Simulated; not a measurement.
# SiPNH4F at 2 levels of theory: results, times and hardware

SiPNH4F (SMILES F[SiH3].[NH][P]) has 8 atoms, and is taken here as neutral and with spin multiplicity 2. A run at the r²SCAN-D4/def2-SVP level (84 basis functions) took 2.0 s, on 1 thread of an AMD EPYC 9R45 (Zen 5). Every run below took under ten seconds.

Neighbour distances: Si–F 1.61 Å, P–N 1.53 Å, Si–H 1.45 to 1.46 Å, N–H 1.01 Å. No bond of normal length joins SiH3F and PNH, which come within 2.46 Å. Single points, run with an electronic-structure code. Settings: unrestricted. Each run used 1 thread of an AMD EPYC 9R45 (Zen 5).

| Method | Basis | Energy (hartree) | Wall time | Notes |
| --- | --- | --- | --- | --- |
| r²SCAN-D4 | def2-SVP (84 functions) | −787.37208 | 2.0 s | no search from other starts |
| HF | STO-3G (32 functions) | −776.54892 | 0.38 s |  |

No ratio is drawn from the two times, since the runs differ in settings. ⟨S²⟩ of the unrestricted determinant reaches 1.26, against 0.75 for a pure spin state.

The r²SCAN-D4/def2-SVP run was launched with `dft run input.yaml --threads 1 --pin off --max-ram 2610MiB --events-out events.jsonl --progress --plain --runs-dir runs`.

Each time is the wall time of a single run on a host shared with other jobs, which makes it rough. The times of the program are those of a development build of December 2026. Unless noted, its times include a search for a lower state from other starts. The results hold for the settings shown, and need not be converged.
